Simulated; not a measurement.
# C6H15BrGe: results and run times by method

C6H15BrGe has 23 atoms, and is taken here with a charge of −1 and with spin multiplicity 2. A run at the PBE0-D4/def2-TZVP level (372 basis functions) finished in 33 s, on 4 threads of an Arm Neoverse V2.

Neighbour distances: Ge–Br 2.37 Å, Ge–C 1.97 Å, C–C 1.53 Å, C–H 1.11 Å. Single points, computed with an electronic-structure code. Settings: def2-TZVP (372 functions); unrestricted; no search from other starts. Each one ran with 4 threads of an Arm Neoverse V2.

| Method | Energy (hartree) | Wall time | Notes |
| --- | --- | --- | --- |
| PBE-D4 | −4887.90484 | 16 s | started from an earlier run |
| PBE0-D4 | −4888.08479 | 33 s |  |
| r²SCANh-D4 | −4888.73622 | 45 s | started from an earlier run |

No ratio to PBE-D4 is drawn for PBE0-D4 or r²SCANh-D4, because of different settings or a start from an earlier run. The highest filled level lies above zero in at least one run, where the extra charge is then held only by the finite basis.

The PBE0-D4 run was launched with `dft run in.yaml --threads 4 --pin off --events-out ev --progress --plain --max-ram 6963MiB`.

Times are wall-clock times, each measured once on a shared host, where other jobs can slow it. The program was a development build of December 2026, and later builds may differ in speed. The results hold for the settings shown, and need not be converged.
